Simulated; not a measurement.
# Timings for CHAlFSi: HF and r²SCAN

CHAlFSi (SMILES [C]#[Si][AlH][F]) has 5 atoms, and is taken here as neutral and with spin multiplicity 2. A run at the r²SCAN-D4/def2-SVP level (69 basis functions) needed 5.7 s, on 1 thread of an Intel Xeon Platinum 8375C (Ice Lake). Every run below took under ten seconds.

Neighbour distances: Al–Si 2.41 Å, Al–F 1.66 Å, Si–C 1.73 Å, Al–H 1.56 Å. Single points, computed with an electronic-structure code. Settings: unrestricted. Each one ran with 1 thread of an Intel Xeon Platinum 8375C (Ice Lake).

| Method | Basis | Energy (hartree) | Wall time | Notes |
| --- | --- | --- | --- | --- |
| r²SCAN-D4 | def2-SVP (69 functions) | −669.91996 | 5.7 s | no search from other starts |
| HF | STO-3G (29 functions) | −660.45243 | 1.8 s |  |

No cost ratio is given, since the runs differ in settings. ⟨S²⟩ of the unrestricted determinant reaches 2.28, against 0.75 for a pure spin state.

The r²SCAN-D4/def2-SVP run was launched with `dft run input.yaml --threads 1 --pin off --max-ram 2610MiB --events-out events.jsonl --progress --plain --runs-dir runs`.

Times are wall-clock times, each measured once on a host shared with other jobs, which makes it rough. The program was a development build of December 2026, and later builds may differ in speed. Unless noted, its times include a search for a lower state from other starts. The results hold for the settings shown, and need not be converged.
